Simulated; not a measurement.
# Timings for C3H5Cl3Si: r²SCAN and PBE0

C3H5Cl3Si (SMILES CC=C[Si](Cl)(Cl)Cl) has 12 atoms, and is taken here as neutral and with spin multiplicity 3, which need not be its ground state. A run at the PBE0/def2-SVPD level (205 basis functions) needed 19 s, on 2 threads of an Arm Neoverse V1.

Neighbour distances: Si–Cl 2.05 Å, Si–C 1.83 Å, C–C 1.34 to 1.49 Å, C–H 1.10 Å. Single point, run with an electronic-structure code. Settings: def2-SVPD (205 functions); unrestricted. PBE0 took 19 s on 2 threads of an Arm Neoverse V1. Result: energy −1786.12470 hartree.

Another geometry was used too. Neighbour distances: Si–Cl 2.03 Å, Si–C 1.88 Å, C–C 1.33 to 1.49 Å, C–H 1.08 to 1.09 Å. Single point, run with an electronic-structure code. Settings: def2-SVP (139 functions); unrestricted; no search from other starts. r²SCAN-D4 took 9.9 s on 2 threads of an Arm Neoverse V1. Result: energy −1786.63482 hartree.

The PBE0/def2-SVPD run was launched with `dft run input.yaml --threads 2 --pin off --max-ram 6090MiB --events-out events.jsonl --progress --plain --runs-dir runs`.

Times are wall-clock times, each measured once on a host shared with other jobs, which makes it rough. The program was a development build of December 2026, and later builds may differ in speed. Unless noted, its times include a search for a lower state from other starts. Results belong to these settings; their convergence is not shown here.
